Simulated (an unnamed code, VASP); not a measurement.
# The cost of calculations on Ga3Al6As3

The system is an interface cell of composition Ga3Al6As3. A relaxation of the atoms and part of the cell at the r²SCAN level (12 atoms, 9×9×2 k mesh) needed 3.1 min in the unnamed code, on 8 threads of an Intel Xeon 6975P-C (Granite Rapids).

Starting cell: 12 atoms, edges of 4.063, 4.063 and 28.713 Å, angles of 90°. Relaxation of the atoms, run with VASP 6.6.1. Settings: plane waves to 450 eV with PAW (Al, As, Ga_d); a 9×9×1 k mesh; no spin polarisation; PBE. Result: no gap.

Another structure of this composition, at the start: 12 atoms, edges of 4.007, 4.007 and 15.042 Å, angles of 90°. Relaxation of the atoms and part of the cell, computed with the unnamed code. Further output: populations. Settings: plane waves to 500 eV with PAW; a 9×9×2 k mesh; no spin polarisation. r²SCAN took 3.1 min on 8 threads of an Intel Xeon 6975P-C (Granite Rapids). Result: no gap.

The r²SCAN run was launched with `dft run input.yaml --threads 8 --pin off --max-ram 20480MiB --backend cpu --events-out ev --progress --plain --runs-dir out`.

Each time is the wall time of a single run on a host shared with other jobs, which makes it rough. The times of the unnamed code are those of a development build of December 2026. The results hold for the settings shown, and need not be converged.
